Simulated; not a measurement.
# The cost of calculations on Tl3H3

Tl3H3 has 6 atoms, and is taken here as neutral and with spin multiplicity 1. A run at the CCSD(T)/def2-TZVPP level (192 basis functions) took 2.8 min, on 4 threads of an Arm Neoverse N1, building on an earlier run. Every run below took under five minutes.

Neighbour distances: Tl–H 2.11 Å. Single points, run with an electronic-structure code. Settings: no search from other starts; core potential; started from an earlier run. Each run used 4 threads of an Arm Neoverse N1.

| Method | Basis | Energy (hartree) | Correlation energy (hartree) | HOMO–LUMO gap (eV) | Wall time | Notes |
| --- | --- | --- | --- | --- | --- | --- |
| PBE-D4 | def2-TZVP (168 functions) | −519.47851 | – | 2.02 | 3.1 s | also forces |
| r²SCAN-D4 | def2-TZVP (168 functions) | −519.60302 | – | 2.43 | 6.0 s |  |
| HF | def2-TZVP (168 functions) | −516.27095 | – | 7.09 | 2.1 s |  |
| BHLYP-D4 | def2-TZVP (168 functions) | −518.99733 | – | 4.64 | 4.0 s |  |
| PBE0-D4 | def2-TZVP (168 functions) | −519.36165 | – | 3.41 | 3.8 s |  |
| CCSD(T) | def2-TZVPP (192 functions) | −517.38503 | −1.11369 | – | 2.8 min | 12 frozen orbitals |

No ratio to PBE-D4/def2-TZVP is drawn for the higher levels, since the runs differ in settings.

The CCSD(T)/def2-TZVPP run was launched with `dft run in.yaml --threads 4 --pin off --events-out ev --progress --plain --max-ram 3916MiB`.

Each time is the wall time of a single run on a shared host, where other jobs can slow it. The times of the program are those of a development build of December 2026. The results hold for the settings shown, and need not be converged.
